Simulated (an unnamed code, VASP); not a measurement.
# How long does HSE06 take for Si16C15P?

The system is a supercell of composition Si16C15P with a charge of +1 per cell. A run at the HSE06 level (32 atoms, 1×1×1 shifted k mesh) finished in 2.0 min in VASP, with 1 MPI rank on an Intel Xeon 6975P-C (Granite Rapids).

Cell: 32 atoms, edges of 6.188, 6.188 and 10.129 Å, angles of 90°, 90° and 120°, 10.50 Å³ per atom. Single points with forces and stress, run with VASP 6.6.1. Settings: no spin polarisation.

| Method | Basis | k mesh | Largest force (eV/Å) | Wall time | Hardware | Notes |
| --- | --- | --- | --- | --- | --- | --- |
| PBE | PAW (C, P, Si), 520 eV | 1×1×1 | 0.959 | 62 s | 1 MPI rank, Intel Xeon |  |
| r²SCAN | PAW (C, P, Si), 580 eV | 1×1×1 shifted | 0.199 | 2.2 min | 1 MPI rank, Intel Xeon 6975P-C (Granite Rapids) | symmetry off; also fields on a grid |
| HSE06 | PAW (C, P, Si), 520 eV | 1×1×1 shifted | 0.127 | 2.0 min | 1 MPI rank, Intel Xeon 6975P-C (Granite Rapids) | PRECFOCK = Fast; symmetry off |

No ratio to PBE is drawn for r²SCAN or HSE06, since the runs differ in hardware and settings. The times of r²SCAN and HSE06 include a first step with PBE, which took 37 s and 35 s.

The cell is the same as above. Single points with forces, run with the unnamed code. Settings: a 1×1×1 shifted k mesh; no spin polarisation. Each run used one NVIDIA H100 GPU and 2 threads of an AMD EPYC 7R13 (Zen 3).

| Method | Basis | Gap (eV) | Largest force (eV/Å) |
| --- | --- | --- | --- |
| PBE | PAW, 550 eV | 3.47 | 0.007 |
| r²SCAN | PAW, 500 eV | 3.90 | 0.150 |

Each step of the HSE06 run was launched with `mpirun -np 1 vasp_std > vasp.out`.

Each time is the wall time of a single run on a shared host, where other jobs can slow it. Gaps lie between the cell's highest filled and lowest empty level on the k mesh. The 1×1×1 mesh is coarse, and a denser one would cost more. The results hold for the settings shown, and need not be converged.
